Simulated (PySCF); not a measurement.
What X3LYP and PBE0 cost for C6H6F2O

C6H6F2O (SMILES C=CC1=CC1OC(F)F) has 15 atoms, and is taken here as neutral and with spin multiplicity 1. An NMR calculation at the PBE0/pcSseg-1 level (183 basis functions) needed 24 s in PySCF, on 1 thread of an Arm Neoverse V1. Every run below took under a minute.

Neighbour distances: C–F 1.34 to 1.37 Å, C–O 1.34 to 1.43 Å, C–C 1.31 to 1.49 Å, C–H 1.06 to 1.11 Å. NMR calculations, run with PySCF 2.14.0 (with in-house routines). Settings: density fitting. Hardware for each run: 1 thread of an Arm Neoverse V1.

Method  Basis                      Mean C shielding (ppm)  Mean H shielding (ppm)  HOMO–LUMO gap (eV)  Wall time  Notes
PBE0    pcSseg-1 (183 functions)   70.3                    25.40                   5.90                24 s       also field gradients
X3LYP   6-31++G** (198 functions)  86.4                    25.60                   5.56                26 s

No cost ratio is given, since the runs differ in settings.

Each time is the wall time of a single run on a shared host, where other jobs can slow it. The results hold for the settings shown, and need not be converged.
